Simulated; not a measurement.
# What BLYP and CCSD(T) cost for CH4N2S

CH4N2S (SMILES N=C(N)S) has 8 atoms, and is taken here as neutral and with spin multiplicity 1. A run at the CCSD(T)/def2-TZVPP level (191 basis functions) finished in 8.5 s, on 4 threads of an Intel Xeon 6975P-C (Granite Rapids). Every run below took under ten seconds.

Neighbour distances: C–S 1.79 Å, C–N 1.26 to 1.37 Å, S–H 1.34 Å, N–H 1.01 Å. Single points, run with an electronic-structure code. Hardware for each run: 4 threads of an Intel Xeon 6975P-C (Granite Rapids).

| Method | Basis | Energy (hartree) | Correlation energy (hartree) | HOMO–LUMO gap (eV) | Dipole (D) | Wall time | Notes |
| --- | --- | --- | --- | --- | --- | --- | --- |
| BLYP-D4 | def2-TZVPP (191 functions) | −548.24527 | – | 4.88 | – | 0.60 s |  |
| revPBE-D4 | def2-TZVPP (191 functions) | −548.18796 | – | 4.97 | – | 0.60 s |  |
| B97M-V | def2-TZVPP (191 functions) | −548.16082 | – | 5.50 | – | 2.0 s |  |
| r²SCAN-D4 | def2-TZVPP (191 functions) | −548.17217 | – | 5.48 | 2.37 | 1.3 s | also forces |
| BHLYP-D4 | def2-TZVPP (191 functions) | −548.19060 | – | 9.24 | – | 0.80 s |  |
| HSE06-D4 | def2-TZVPP (191 functions) | −547.95821 | – | 6.40 | – | 0.95 s |  |
| PBE0-D4 | def2-TZVPP (191 functions) | −547.97356 | – | 7.18 | – | 0.85 s |  |
| B2PLYP | def2-TZVPP (191 functions) | −548.03297 | – | – | – | 1.4 s | 8 frozen orbitals |
| MP2 | def2-QZVPP (361 functions) | −547.51788 | −0.80745 | – | – | 5.0 s | 8 frozen orbitals |
| RPA@PBE | def2-TZVPP (191 functions) | −547.84996 | −1.20580 | – | – | 1.9 s | 8 frozen orbitals |
| CCSD(T) | def2-TZVPP (191 functions) | −547.50849 | −0.81637 | – | – | 8.5 s | 8 frozen orbitals |

On like hardware and at like settings, B2PLYP/def2-TZVPP took about 0.72 times as long as B97M-V/def2-TZVPP, RPA@PBE/def2-TZVPP about as long and CCSD(T)/def2-TZVPP about 4.3 times. A ratio under one can come from fewer iterations or a quieter host. No ratio to B97M-V/def2-TZVPP is drawn for the other higher levels, because of different settings or a very short run.

The CCSD(T)/def2-TZVPP run was launched with `dft run in.yaml --threads 4 --pin off --events-out ev --progress --plain --max-ram 10444MiB`.

Times are wall-clock times, each measured once on a shared host, where other jobs can slow it. The times of the program are those of a development build of December 2026. Unless noted, its times include a search for a lower state from other starts. The results hold for the settings shown, and need not be converged.
